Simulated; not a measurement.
# What PBE and r²SCAN cost for Rb4MgSe4O14

The system is a periodic cell of composition Rb4MgSe4O14. A run at the r²SCAN level (23 atoms, 5×5×4 k mesh) finished in 16 min, on 2 threads of an Intel Xeon at 2.5 GHz (Skylake/Cascade Lake).

Cell: 23 atoms, space group P1, edges of 7.703, 7.872 and 8.182 Å, angles of 93.3°, 90.5° and 116°, 19.34 Å³ per atom. Single points with forces, stress, populations, fields on a grid and field gradients, run with an electronic-structure code. Settings: a 5×5×4 k mesh; no spin polarisation. Each one ran with 2 threads of an Intel Xeon at 2.5 GHz (Skylake/Cascade Lake).

| Method | Basis | Gap (eV) | Pressure (GPa) | Largest force (eV/Å) | Wall time |
| --- | --- | --- | --- | --- | --- |
| PBE | PAW, 420 eV | 1.57 | −0.7 | 0.347 | 11 min |
| r²SCAN | PAW, 500 eV | 2.04 | −4.1 | 1.186 | 16 min |

No ratio is drawn from the two times, since the runs differ in settings.

The r²SCAN run was launched with `dft run input.yaml --threads 2 --pin off --max-ram 5120MiB --backend cpu --events-out ev --progress --plain --runs-dir out`.

Times are wall-clock times, each measured once on a host shared with other jobs, which makes it rough. The times of the program are those of a development build of December 2026. Gaps are read on the k mesh, which can miss the band edges. The results hold for the settings shown, and need not be converged.
